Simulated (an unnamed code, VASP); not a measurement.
# Timings for Hf2CuSb3: r²SCAN

The system is a crystal of composition Hf2CuSb3. A relaxation of cell and atoms at the r²SCAN+rVV10 level (6 atoms, 12×12×2 k mesh) took 2.6 h in VASP, with 1 MPI rank on an Intel Xeon.

Starting cell: 6 atoms, space group P-3m1, edges of 3.888, 3.888 and 10.304 Å, angles of 90°, 90° and 120°, 22.48 Å³ per atom. Relaxation of cell and atoms, run with VASP 6.6.1. Settings: plane waves to 660 eV with PAW (Cu, Hf_pv, Sb); a 12×12×2 k mesh; no spin polarisation. r²SCAN+rVV10 took 2.6 h with 1 MPI rank on an Intel Xeon. Result: relaxed volume 23.30 Å³/atom, no gap.

The time of r²SCAN+rVV10 includes a first relaxation with PBE, which took 40 min.

Starting cell: 6 atoms, edges of 3.904, 3.891 and 10.649 Å, angles of 90.3°, 89.1° and 120.4°, 23.24 Å³ per atom. Relaxation of cell and atoms, computed with the unnamed code. Settings: plane waves to 420 eV with PAW; a 6×6×2 k mesh; no spin polarisation; PBEsol. Result: relaxed volume 22.49 Å³/atom, no gap.

Each step of the r²SCAN+rVV10 run was launched with `mpirun -np 1 vasp_std > vasp.out`.

Times are wall-clock times, each measured once on a shared host, where other jobs can slow it. The results hold for the settings shown, and need not be converged.
